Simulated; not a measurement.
# Timings for Si2H4O2BrF: PBE, CCSD(T) and more

Si2H4O2BrF (SMILES O[Si](F)(Br)O[SiH3]) has 10 atoms, and is taken here as neutral and with spin multiplicity 1. A run at the CCSD(T)/def2-TZVPP level (281 basis functions) finished in 7.5 s, on one NVIDIA H100 GPU and 2 threads of an AMD EPYC 7R13 (Zen 3). Every run below took under ten seconds.

Neighbour distances include: Si–Br 2.19 Å, Si–F 1.58 Å, Si–O 1.61 to 1.65 Å, Si–H 1.48 Å. Single points, run with an electronic-structure code. Each run used one NVIDIA H100 GPU and 2 threads of an AMD EPYC 7R13 (Zen 3).

| Method | Basis | Energy (hartree) | Correlation energy (hartree) | HOMO–LUMO gap (eV) | Dipole (D) | Wall time | Notes |
| --- | --- | --- | --- | --- | --- | --- | --- |
| PBE-D4 | def2-TZVPP (281 functions) | −3405.30056 | – | 6.34 | 2.21 | 6.0 s | also forces |
| r²SCAN-D4 | def2-TZVPP (281 functions) | −3406.06886 | – | 7.18 | 2.30 | 4.3 s | also forces |
| B3LYP-D4 | def2-TZVPP (281 functions) | −3406.32981 | – | 8.04 | 2.30 | 4.9 s | also forces |
| PBE0-D4 | def2-TZVPP (281 functions) | −3405.45096 | – | 8.58 | – | 4.6 s |  |
| ωB97X-V | def2-TZVPP (281 functions) | −3405.83274 | – | 12.97 | – | 5.0 s |  |
| B2PLYP | def2-TZVPP (281 functions) | −3405.47868 | – | – | – | 3.0 s | 22 frozen orbitals |
| MP2 | def2-QZVPP (520 functions) | −3403.91684 | −1.62947 | – | – | 8.0 s | 22 frozen orbitals |
| CCSD(T) | def2-TZVPP (281 functions) | −3403.50506 | −1.29889 | – | – | 7.5 s | 22 frozen orbitals |

No ratio to PBE-D4/def2-TZVPP is drawn for the higher levels, because of different settings or a GPU on a shared host.

The CCSD(T)/def2-TZVPP run was launched with `dft run in.yaml --threads 2 --pin off --events-out ev --progress --plain --max-ram 32768MiB --backend cuda --devices 0, --max-vram 18GiB`.

Times are wall-clock times, each measured once on a shared host, where other jobs can slow it. Other jobs may have used the GPU too. The times of the program are those of a development build of December 2026. Unless noted, its times include a search for a lower state from other starts. The results hold for the settings shown, and need not be converged.
